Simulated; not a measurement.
# Ca2TlIn at 2 levels of theory: results, times and hardware

The system is a crystal of composition Ca2TlIn. A relaxation of cell and atoms at the r²SCAN level (4 atoms, 10×10×10 k mesh) finished in 25 s, on 1 thread of an Intel Xeon 6975P-C (Granite Rapids). Every run below took under a minute.

Starting cell: 4 atoms, space group Fm-3m, edges of 5.451 Å, angles of 60°, 28.64 Å³ per atom. Relaxations of cell and atoms, run with an electronic-structure code. Settings: a 10×10×10 k mesh; no spin polarisation.

| Method | Basis | Relaxed volume (Å³/atom) | Gap (eV) | Wall time | Hardware |
| --- | --- | --- | --- | --- | --- |
| PBE | PAW, 420 eV | 29.34 | none | 36 s | 1 thread, Arm Neoverse V1 |
| r²SCAN | PAW, 500 eV | 28.56 | none | 25 s | 1 thread, Intel Xeon 6975P-C (Granite Rapids) |

No cost ratio is given, since the runs differ in hardware and settings.

The r²SCAN run was launched with `dft run input.yaml --threads 1 --pin off --max-ram 2560MiB --backend cpu --events-out ev --progress --plain --runs-dir out`.

Times are wall-clock times, each measured once on a shared host, where other jobs can slow it. The program was a development build of December 2026, and later builds may differ in speed. The results hold for the settings shown, and need not be converged.
